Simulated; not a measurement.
# The cost of calculations on C2H2FMg

C2H2FMg (SMILES [CH-]=[CH][Mg][F]) has 6 atoms, and is taken here with a charge of −1 and with spin multiplicity 3, which need not be its ground state. A run at the CCSD(T)/def2-SVPD level (100 basis functions) finished in 2.3 min, on 1 thread of an AMD EPYC (Zen 3).

Neighbour distances: Mg–F 1.84 Å, Mg–C 2.19 Å, C–C 1.31 Å, C–H 1.10 to 1.11 Å. Single points, run with an electronic-structure code. Settings: unrestricted. Each run used 1 thread of an AMD EPYC (Zen 3).

| Method | Basis | Energy (hartree) | Correlation energy (hartree) | Wall time | Notes |
| --- | --- | --- | --- | --- | --- |
| MP2 | def2-TZVPPD (183 functions) | −376.75934 | −0.75142 | 29 s | 4 frozen orbitals |
| CCSD(T) | def2-SVPD (100 functions) | −376.27609 | −0.54067 | 2.3 min | 4 frozen orbitals |

No cost ratio is given, since the runs differ in settings.

The CCSD(T)/def2-SVPD run was launched with `dft run input.yaml --threads 1 --pin off --max-ram 2610MiB --events-out events.jsonl --progress --plain --runs-dir runs`.

Each time is the wall time of a single run on a shared host, where other jobs can slow it. The program was a development build of December 2026, and later builds may differ in speed. Unless noted, its times include a search for a lower state from other starts. The results hold for the settings shown, and need not be converged.
